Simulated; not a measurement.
Ga5H4: results and run times by method

Ga5H4 has 9 atoms, and is taken here as neutral and with spin multiplicity 2. A run at the RPA@PBE/def2-TZVP level (264 basis functions) took 16 s, on 4 threads of an Arm Neoverse V2, building on an earlier run. Every run below took under a minute.

Neighbour distances: Ga–Ga 2.44 to 3.01 Å, Ga–H 1.57 to 1.86 Å. Single points, run with an electronic-structure code. Settings: unrestricted; no search from other starts. Hardware for each run: 4 threads of an Arm Neoverse V2.

Method      Basis                      Energy (hartree)  Correlation energy (hartree)  Dipole (D)  Wall time  Notes
PBE-D4      def2-TZVP (264 functions)  −9625.24376       –                             –           8.0 s      started from an earlier run
r²SCAN-D4   def2-TZVP (264 functions)  −9626.63012       –                             –           23 s       started from an earlier run
HF          STO-3G (94 functions)      −9507.22716       –                             –           30 s
LC-ωPBE     def2-TZVP (264 functions)  −9625.36669       –                             –           26 s       started from an earlier run
PBE0-D4     def2-TZVP (264 functions)  −9625.42242       –                             0.77        23 s       started from an earlier run; also forces
r²SCANh-D4  def2-TZVP (264 functions)  −9626.57250       –                             –           32 s       started from an earlier run
MP2         def2-TZVP (264 functions)  −9619.64914       −1.13889                      –           26 s       45 frozen orbitals; started from an earlier run
RPA@PBE     def2-TZVP (264 functions)  −9620.11668       −1.74989                      –           16 s       45 frozen orbitals; started from an earlier run

No ratio to PBE-D4/def2-TZVP is drawn for the higher levels, because of different settings or a start from an earlier run. ⟨S²⟩ of the unrestricted determinant reaches 4.08, against 0.75 for a pure spin state.

The RPA@PBE/def2-TZVP run was launched with:
    dft run in.yaml --threads 4 --pin off --events-out ev --progress --plain --max-ram 4787MiB

Times are wall-clock times, each measured once on a host shared with other jobs, which makes it rough. The program was a development build of December 2026, and later builds may differ in speed. Results belong to these settings; their convergence is not shown here.
